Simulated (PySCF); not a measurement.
# The cost of calculations on C8H17BO

C8H17BO (SMILES CC(C)OC1CBCCC1) has 27 atoms, and is taken here as neutral and with spin multiplicity 1. An NMR calculation at the PBE0/pcSseg-1 level (255 basis functions) finished in 54 s in PySCF, on 1 thread of an Arm Neoverse V2.

Neighbour distances include: C–O 1.41 Å, C–C 1.52 to 1.53 Å, B–C 1.56 Å, C–H 1.10 to 1.11 Å. NMR calculations, run with PySCF 2.14.0 (with in-house routines). Settings: pcSseg-1 (255 functions); density fitting. Each run used 1 thread of an Arm Neoverse V2.

| Method | Mean C shielding (ppm) | Mean H shielding (ppm) | HOMO–LUMO gap (eV) | Wall time | Notes |
| --- | --- | --- | --- | --- | --- |
| PBE0 | 145.0 | 29.33 | 6.30 | 54 s | also field gradients |
| mPW1PW91 | 144.3 | 29.39 | 6.35 | 51 s |  |

No ratio is drawn from the two times, since the runs differ in settings.

Times are wall-clock times, each measured once on a shared host, where other jobs can slow it. The results hold for the settings shown, and need not be converged.
